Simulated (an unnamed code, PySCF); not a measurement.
# How long does CCSD(T) take for C3H3F3O?

C3H3F3O (SMILES O=CCC(F)(F)F) has 10 atoms, and is taken here as neutral and with spin multiplicity 1. A run at the CCSD(T)/def2-TZVPP level (259 basis functions) needed 5.2 min in the unnamed code, on 4 threads of an Arm Neoverse V2.

Neighbour distances: C–F 1.34 Å, C–O 1.20 Å, C–C 1.51 Å, C–H 1.09 to 1.11 Å. Single points, computed with the unnamed code. Each one ran with 4 threads of an Arm Neoverse V2.

| Method | Basis | Energy (hartree) | Correlation energy (hartree) | HOMO–LUMO gap (eV) | Dipole (D) | Wall time | Notes |
| --- | --- | --- | --- | --- | --- | --- | --- |
| BLYP-D4 | def2-TZVPP (259 functions) | −491.02610 | – | 3.94 | – | 1.7 s |  |
| revPBE-D4 | def2-TZVPP (259 functions) | −490.95339 | – | 3.93 | – | 1.8 s |  |
| B97M-V | def2-TZVPP (259 functions) | −490.96330 | – | 4.75 | – | 8.5 s |  |
| r²SCAN-D4 | def2-TZVPP (259 functions) | −490.86874 | – | 4.45 | 1.48 | 4.3 s | also forces |
| HSE06-D4 | def2-TZVPP (259 functions) | −490.57394 | – | 5.94 | – | 2.8 s |  |
| LC-ωPBE | def2-TZVPP (259 functions) | −490.80873 | – | 12.06 | – | 2.3 s |  |
| PBE0-D4 | def2-TZVPP (259 functions) | −490.59571 | – | 6.74 | – | 2.5 s |  |
| PBE-QIDH | def2-TZVPP (259 functions) | −490.52492 | – | – | – | 5.5 s | 7 frozen orbitals |
| MP2 | def2-QZVPP (489 functions) | −490.33903 | −1.57075 | – | – | 23 s | 7 frozen orbitals |
| RPA@PBE | def2-TZVPP (259 functions) | −490.86955 | −2.20810 | – | – | 6.0 s | 7 frozen orbitals |
| CCSD(T) | def2-TZVPP (259 functions) | −490.26603 | −1.51893 | – | – | 5.2 min | 7 frozen orbitals |

On like hardware and at like settings, PBE-QIDH/def2-TZVPP took about 3.2 times as long as BLYP-D4/def2-TZVPP, RPA@PBE/def2-TZVPP about 3.5 times and CCSD(T)/def2-TZVPP about 190 times. No ratio to BLYP-D4/def2-TZVPP is drawn for r²SCAN-D4/def2-TZVPP or MP2/def2-QZVPP, since the runs differ in settings.

Another geometry was used too. Neighbour distances: C–F 1.33 to 1.34 Å, C–O 1.20 Å, C–C 1.51 Å, C–H 1.09 to 1.11 Å. Single points, computed with PySCF 2.14.0. Each one ran with 1 thread of an Intel Xeon at 2.7 GHz.

| Method | Basis | Energy (hartree) | Correlation energy (hartree) | HOMO–LUMO gap (eV) | Dipole (D) | Notes |
| --- | --- | --- | --- | --- | --- | --- |
| SVWN5 | 6-31G (69 functions) | −487.24943 | – | 3.85 | 3.75 | also forces |
| HF | def2-SVP (113 functions) | −488.14885 | – | 15.79 | 4.30 | also forces |
| PBE0 | def2-SVP (113 functions) | −490.00879 | – | 6.95 | 3.58 | also forces |
| CCSD | 6-31G** (113 functions) | −489.63221 | −1.09740 | – | – | 7 frozen orbitals |

The CCSD(T)/def2-TZVPP run was launched with `dft run in.yaml --threads 4 --pin off --events-out ev --progress --plain --max-ram 10444MiB`.

Times are wall-clock times, each measured once on a shared host, where other jobs can slow it. The unnamed code was a development build of December 2026, and later builds may differ in speed. Unless noted, its times include a search for a lower state from other starts. Results belong to these settings; their convergence is not shown here.
